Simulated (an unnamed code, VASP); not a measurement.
# How long does HSE06 take for Si17N23Se?

The system is a supercell of composition Si17N23Se. A run at the HSE06 level (41 atoms, 1×1×1 shifted k mesh) needed 27 s in the unnamed code, on one NVIDIA H100 GPU and 2 threads of an AMD EPYC 7R13 (Zen 3).

Cell: 41 atoms, edges of 7.625, 7.625 and 8.731 Å, angles of 90°, 90° and 120°, 10.72 Å³ per atom. Single point with forces, populations and analysis of states, run with the unnamed code. Settings: plane waves to 420 eV with PAW; a 1×1×1 shifted k mesh; spin-polarised; symmetry off. HSE06 took 27 s on one NVIDIA H100 GPU and 2 threads of an AMD EPYC 7R13 (Zen 3). Result: gap 1.54 eV, largest force 0.550 eV/Å, net moment 1.00 μB.

At one k point in this cell, the results of HSE06 may be off. The forces show that the atoms are well away from equilibrium.

Cell: 41 atoms, edges of 7.625, 7.625 and 8.731 Å, angles of 90°, 90° and 120°, 10.72 Å³ per atom. Its atoms' positions may differ from those above. Single point with forces, stress and populations, computed with VASP 6.6.1. Settings: plane waves to 520 eV with PAW (N, Se, Si); a 1×1×1 shifted k mesh; spin-polarised; symmetry off. PBEsol result: gap 0.42 eV, pressure 2.7 GPa, largest force 0.273 eV/Å, net moment 0.99 μB.

The HSE06 run was launched with `dft run in.yaml --threads 2 --pin off --max-ram 20900MiB --runs-dir r --events-out ev --progress --plain --backend cuda --devices 0, --max-vram 18GiB`.

Times are wall-clock times, each measured once on a shared host, where other jobs can slow it. Other jobs may have used the GPU too. The times of the unnamed code are those of a development build of December 2026. With spin, its times can include a search for a lower state. Gaps lie between the cell's highest filled and lowest empty level on the k mesh. The 1×1×1 mesh is coarse, and a denser one would cost more. The results hold for the settings shown, and need not be converged.
